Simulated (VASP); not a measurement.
# Cr3GeN: results and run times by method

The system is a crystal of composition Cr3GeN. A run at the r²SCAN level (10 atoms, 5×5×7 k mesh) finished in 21 min in VASP, with 1 MPI rank on an AMD EPYC 7R43 (Zen 3).

Cell: 10 atoms, space group P-42_1m, edges of 5.375, 5.375 and 4.012 Å, angles of 90°, 11.59 Å³ per atom. Single points with forces and stress, run with VASP 6.6.1. Settings: plane waves to 520 eV with PAW (Cr_pv, Ge_d, N); no spin polarisation.

| Method | k mesh | Gap (eV) | Pressure (GPa) | Largest force (eV/Å) | Wall time | Hardware | Notes |
| --- | --- | --- | --- | --- | --- | --- | --- |
| PBEsol | 4×4×4 | none | −16.8 | 0.397 | 1.9 min | 1 MPI rank, AMD EPYC 9R14 (Zen 4) |  |
| r²SCAN | 5×5×7 | none | −13.0 | 0.644 | 21 min | 1 MPI rank, AMD EPYC 7R43 (Zen 3) | also fields on a grid |

No cost ratio is given, since the runs differ in hardware and settings. The time of r²SCAN includes a first step with PBE, which took 4.3 min.

Each step of the r²SCAN run was launched with `mpirun -np 1 vasp_std > vasp.out`.

Times are wall-clock times, each measured once on a host shared with other jobs, which makes it rough. Results belong to these settings; their convergence is not shown here.
